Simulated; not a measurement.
# The cost of calculations on W2Si8

W2Si8 has 10 atoms, and is taken here with a charge of +1 and with spin multiplicity 2. A run at the PBE0-D4/def2-TZVP level (376 basis functions) took 1.9 min, on 4 threads of an Arm Neoverse V2. Every run below took under five minutes.

Neighbour distances: W–W 2.67 Å, W–Si 2.42 to 2.74 Å, Si–Si 2.34 to 2.76 Å. Single points, run with an electronic-structure code. Settings: def2-TZVP (376 functions); unrestricted; no search from other starts; core potential. Each run used 4 threads of an Arm Neoverse V2.
- PBE-D4 (started from an earlier run): 28 s; energy −2448.95032 hartree
- r²SCAN-D4 (started from an earlier run): 3.3 min; energy −2449.81566 hartree
- PBE0-D4: 1.9 min; energy −2448.97966 hartree

No ratio to PBE-D4 is drawn for r²SCAN-D4 or PBE0-D4, because of different settings or a start from an earlier run.

The PBE0-D4 run was launched with `dft run in.yaml --threads 4 --pin off --events-out ev --progress --plain --max-ram 6963MiB`.

Times are wall-clock times, each measured once on a host shared with other jobs, which makes it rough. The program was a development build of December 2026, and later builds may differ in speed. The results hold for the settings shown, and need not be converged.
